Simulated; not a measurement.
How long does r²SCAN take for C6H7GeN?

C6H7GeN (SMILES C#Cc1cc[nH][c]1[GeH3]) has 15 atoms, and is taken here as neutral and with spin multiplicity 1. A run at the r²SCAN-D4/def2-SVP level (165 basis functions) finished in 8.1 s, on 2 threads of an Intel Xeon at 2.5 GHz (Skylake/Cascade Lake). Every run below took under ten seconds.

Neighbour distances include: Ge–C 1.93 Å, C–N 1.36 Å, C–C 1.20 to 1.41 Å, Ge–H 1.49 to 1.50 Å. Single points, computed with an electronic-structure code. Each one ran with 2 threads of an Intel Xeon at 2.5 GHz (Skylake/Cascade Lake).

Method     Basis                     Energy (hartree)  HOMO–LUMO gap (eV)  Wall time  Notes
r²SCAN-D4  def2-SVP (165 functions)  −2363.87759       4.59                8.1 s      no search from other starts
HF         STO-3G (60 functions)     −2333.91040       –                   2.1 s

No ratio is drawn from the two times, since the runs differ in settings.

The r²SCAN-D4/def2-SVP run was launched with:
    dft run input.yaml --threads 2 --pin off --max-ram 5220MiB --events-out events.jsonl --progress --plain --runs-dir runs

Each time is the wall time of a single run on a host shared with other jobs, which makes it rough. The times of the program are those of a development build of December 2026. Unless noted, its times include a search for a lower state from other starts. Results belong to these settings; their convergence is not shown here.
